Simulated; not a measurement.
# Mg2C62 at 2 levels of theory: results, times and hardware

The system is a supercell of composition Mg2C62. A run at the HSE06 level (64 atoms, 1×1×1 shifted k mesh) finished in 59 s, on 7 threads of an Arm Neoverse V2. Every run below took under five minutes.

Cell: 64 atoms, edges of 7.108 Å, angles of 90°, 5.61 Å³ per atom. Single point with forces, populations and analysis of states, computed with an electronic-structure code. Settings: plane waves to 420 eV with PAW; a 1×1×1 shifted k mesh; no spin polarisation; symmetry off. HSE06 took 59 s on 7 threads of an Arm Neoverse V2. Result: largest force 0.165 eV/Å.

At one k point in this cell, the results of HSE06 may be off.

Starting cell: 64 atoms, edges of 7.108 Å, angles of 90°, 5.61 Å³ per atom. Its atoms' positions may differ from those above. Relaxation of the atoms, run with an electronic-structure code. Further output: populations. Settings: plane waves to 420 eV with PAW; a 1×1×1 shifted k mesh; no spin polarisation; symmetry off. PBEsol took 23 s on 7 threads of an Arm Neoverse V2. Result: gap 0.30 eV.

The HSE06 run was launched with `dft run in.yaml --threads 7 --pin off --max-ram 13300MiB --runs-dir r --events-out ev --progress --plain`.

Each time is the wall time of a single run on a shared host, where other jobs can slow it. The times of the program are those of a development build of December 2026. Gaps lie between the cell's highest filled and lowest empty level on the k mesh. The 1×1×1 mesh is coarse, and a denser one would cost more. Results belong to these settings; their convergence is not shown here.
